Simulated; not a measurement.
# Timings for BGeSiH: PBE, CCSDT(Q) and more

BGeSiH has 4 atoms, and is taken here as neutral and with spin multiplicity 3, which need not be its ground state. A run at the CCSDT(Q)/cc-pVTZ level (121 basis functions) finished in 51 s, on one NVIDIA H100 GPU and 2 threads of an AMD EPYC 7R13 (Zen 3). Every run below took under a minute.

Neighbour distances: B–Ge 1.90 Å, B–Si 1.75 Å, Si–H 1.48 Å. Single points, computed with an electronic-structure code. Settings: cc-pVTZ (121 functions); unrestricted.

| Method | Energy (hartree) | Correlation energy (hartree) | Wall time | Hardware | Notes |
| --- | --- | --- | --- | --- | --- |
| PBE | −2391.31208 | – | 6.5 s | 1 × NVIDIA H100 + 2 threads, AMD EPYC 7R13 (Zen 3) |  |
| r²SCAN | −2391.75966 | – | 7.5 s | 1 × NVIDIA H100 + 2 threads, AMD EPYC 7R13 (Zen 3) |  |
| HF | −2389.44454 | – | 28 s | 1 thread, AMD EPYC 7R13 (Zen 3) |  |
| B3LYP | −2391.87922 | – | 3.3 s | 1 × NVIDIA H100 + 2 threads, AMD EPYC 7R13 (Zen 3) |  |
| PBE0 | −2391.38902 | – | 2.5 s | 1 × NVIDIA H100 + 2 threads, AMD EPYC 7R13 (Zen 3) |  |
| ωB97M-V | −2391.65517 | – | 4.7 s | 1 × NVIDIA H100 + 2 threads, AMD EPYC 7R13 (Zen 3) |  |
| B2PLYP | −2391.24700 | – | 3.1 s | 1 × NVIDIA H100 + 2 threads, AMD EPYC 7R13 (Zen 3) | 20 frozen orbitals |
| RPA@PBE | −2389.90693 | −0.51332 | 11 s | 1 × NVIDIA H100 + 2 threads, AMD EPYC 7R13 (Zen 3) | 20 frozen orbitals |
| CCSD(T) | −2389.75231 | −0.31274 | 20 s | 1 × NVIDIA H100 + 2 threads, AMD EPYC 7R13 (Zen 3) | 20 frozen orbitals |
| CCSDT(Q) | −2389.76033 | −0.32077 | 51 s | 1 × NVIDIA H100 + 2 threads, AMD EPYC 7R13 (Zen 3) | 20 frozen orbitals |

No ratio to PBE is drawn for the higher levels, because of searches for a lower state. Some correlated runs don't start from the lowest Hartree–Fock determinant. ⟨S²⟩ of the unrestricted determinant reaches 2.43, against 2.00 for a pure spin state. CCSDT(Q) lies 8.02 millihartree below CCSD(T). The T1 diagnostic reaches 0.067, so coupled cluster is less dependable here than usual.

The CCSDT(Q) run was launched with `dft run in.yaml --threads 2 --pin off --events-out ev --progress --plain --max-ram 15360MiB --backend cuda --devices 0, --max-vram 18GiB`.

Times are wall-clock times, each measured once on a shared host, where other jobs can slow it. Other jobs may have used the GPU too. The program was a development build of December 2026, and later builds may differ in speed. Unless noted, its times include a search for a lower state from other starts. The results hold for the settings shown, and need not be converged.
